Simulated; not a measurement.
# What PBE and r²SCAN cost for LiPtZn2

The system is a crystal of composition LiPtZn2. A relaxation of cell and atoms at the r²SCAN level (4 atoms, 14×14×14 k mesh) took 91 s, on 1 thread of an Arm Neoverse V1. Every run below took under five minutes.

Starting cell: 4 atoms, space group Fm-3m, edges of 4.319 Å, angles of 60°, 14.24 Å³ per atom. Relaxations of cell and atoms, run with an electronic-structure code. Settings: a 14×14×14 k mesh; no spin polarisation.

| Method | Basis | Relaxed volume (Å³/atom) | Gap (eV) | Wall time | Hardware |
| --- | --- | --- | --- | --- | --- |
| PBE | PAW, 420 eV | 14.20 | none | 25 s | 1 thread, Arm Neoverse V2 |
| r²SCAN | PAW, 500 eV | 13.74 | none | 91 s | 1 thread, Arm Neoverse V1 |

No cost ratio is given, since the runs differ in hardware and settings.

The r²SCAN run was launched with `dft run input.yaml --threads 1 --pin off --max-ram 2560MiB --backend cpu --events-out ev --progress --plain --runs-dir out`.

Each time is the wall time of a single run on a shared host, where other jobs can slow it. The program was a development build of December 2026, and later builds may differ in speed. Results belong to these settings; their convergence is not shown here.
